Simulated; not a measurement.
BSiPH at 15 levels of theory: results, times and hardware

BSiPH has 4 atoms, and is taken here as neutral and with spin multiplicity 6, which need not be its ground state. A run at the full CI/STO-3G level (24 basis functions) finished in 9.5 s, on 1 thread of an AMD EPYC.

Neighbour distances: B–P 1.76 Å, B–Si 1.91 Å, Si–H 1.49 Å. Single points, computed with an electronic-structure code. Hardware for each run: 1 thread of an AMD EPYC.

Method            Basis                    Energy (hartree)  Correlation energy (hartree)  Dipole (D)  Wall time  Notes
PBE               cc-pVDZ (55 functions)   −655.67952        –                             –           4.8 s      unrestricted
r²SCAN            cc-pVDZ (55 functions)   −655.96440        –                             0.43        11 s       unrestricted; also forces
HF                cc-pVDZ (55 functions)   −654.74782        –                             –           3.2 s      unrestricted
B3LYP             cc-pVDZ (55 functions)   −656.06172        –                             –           4.8 s      unrestricted
r²SCAN0           cc-pVDZ (55 functions)   −655.96005        –                             –           11 s       unrestricted
r²SCANh           cc-pVDZ (55 functions)   −655.96251        –                             –           8.5 s      unrestricted
B2PLYP            cc-pVDZ (55 functions)   −655.73468        –                             –           6.0 s      11 frozen orbitals; unrestricted
MP2               def2-SVP (55 functions)  −654.70997        −0.18610                      –           4.0 s      11 frozen orbitals; unrestricted; also forces
RPA@PBE           cc-pVDZ (55 functions)   −655.11936        −0.39681                      –           8.0 s      11 frozen orbitals; unrestricted
SC-NEVPT2(13,11)  cc-pVDZ (55 functions)   −654.92905        –                             –           22 s       frozen core; restricted open-shell
BCCD              cc-pVDZ (55 functions)   −654.98085        −0.23302                      –           17 s       11 frozen orbitals; unrestricted
CCSD(T)           cc-pVDZ (55 functions)   −654.98865        −0.24083                      –           25 s       11 frozen orbitals; unrestricted; also forces
CCSDT             6-31G (37 functions)     −654.76684        −0.11699                      –           91 s       11 frozen orbitals; unrestricted; density fitting; also forces
CCSDT(Q)          cc-pVDZ (55 functions)   −654.99088        −0.24305                      –           4.3 min    11 frozen orbitals; unrestricted
full CI           STO-3G (24 functions)    −647.29309        –                             –           9.5 s      11 frozen orbitals; restricted open-shell

No ratio to PBE/cc-pVDZ is drawn for the higher levels, because of different settings or searches for a lower state. CCSDT(Q)/cc-pVDZ lies 2.23 millihartree below CCSD(T)/cc-pVDZ.

The full CI/STO-3G run was launched with:
    dft run in.yaml --threads 1 --pin off --events-out ev --progress --plain --max-ram 2393MiB

Each time is the wall time of a single run on a host shared with other jobs, which makes it rough. The program was a development build of December 2026, and later builds may differ in speed. Unless noted, its times include a search for a lower state from other starts. Results belong to these settings; their convergence is not shown here.
